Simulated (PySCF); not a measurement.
# The cost of calculations on C4N4O4Ta

C4N4O4Ta has 13 atoms, and is taken here with a charge of +1 and with spin multiplicity 1. A run at the TPSS level (200 basis functions) took 19 s in PySCF, on 4 threads of an Arm Neoverse V2, building on an earlier run. Every run below took under a minute.

Neighbour distances: Ta–N 1.93 Å, C–O 1.16 Å, C–N 1.24 Å. Single points with forces, computed with PySCF 2.14.0. Settings: Ta def2-SVP with ECP60, N def2-SVP, C def2-SVP, O def2-SVP (200 functions); density fitting; started from an earlier run. Each run used 4 threads of an Arm Neoverse V2.

| Method | Energy (hartree) | HOMO–LUMO gap (eV) | Wall time |
| --- | --- | --- | --- |
| BLYP | −728.73584 | 3.84 | 11 s |
| PBE | −728.17096 | 3.85 | 10 s |
| TPSS | −728.95451 | 3.97 | 19 s |
| HF | −724.57175 | 12.46 | 8.0 s |

No ratio to PBE is drawn for TPSS, because of a start from an earlier run.

The TPSS run was launched with `OMP_NUM_THREADS=4 python run.py`.

Times are wall-clock times, each measured once on a host shared with other jobs, which makes it rough. Results belong to these settings; their convergence is not shown here.
